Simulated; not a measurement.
The cost of calculations on C4H9BSi

C4H9BSi (SMILES BC([SiH3])=CC=C) has 15 atoms, and is taken here as neutral and with spin multiplicity 1. A run at the CCSD(T)/def2-SVP level (133 basis functions) needed 24 s, on 2 threads of an Intel Xeon at 2.7 GHz. Every run below took under a minute.

Neighbour distances include: Si–C 1.89 Å, C–C 1.35 to 1.45 Å, B–C 1.55 Å, Si–H 1.49 to 1.50 Å. Single points, computed with an electronic-structure code. Each one ran with 2 threads of an Intel Xeon at 2.7 GHz.

Method   Basis                       Energy (hartree)  Correlation energy (hartree)  Wall time  Notes
MP2      def2-TZVPP (323 functions)  −471.21643        −0.86745                      15 s       10 frozen orbitals
CCSD(T)  def2-SVP (133 functions)    −470.86418        −0.81474                      24 s       10 frozen orbitals

No cost ratio is given, since the runs differ in settings.

Another geometry was used too. Neighbour distances include: Si–C 1.90 Å, C–C 1.33 to 1.44 Å, B–C 1.54 Å, Si–H 1.46 to 1.47 Å. Single point, run with an electronic-structure code. Settings: def2-SVP (133 functions); no search from other starts. r²SCAN-D4 took 2.2 s on 2 threads of an Intel Xeon at 2.7 GHz. Result: energy −471.74268 hartree, HOMO–LUMO gap 3.45 eV.

The CCSD(T)/def2-SVP run was launched with:
    dft run input.yaml --threads 2 --pin off --max-ram 5220MiB --events-out events.jsonl --progress --plain --runs-dir runs

Each time is the wall time of a single run on a shared host, where other jobs can slow it. The program was a development build of December 2026, and later builds may differ in speed. Unless noted, its times include a search for a lower state from other starts. The results hold for the settings shown, and need not be converged.
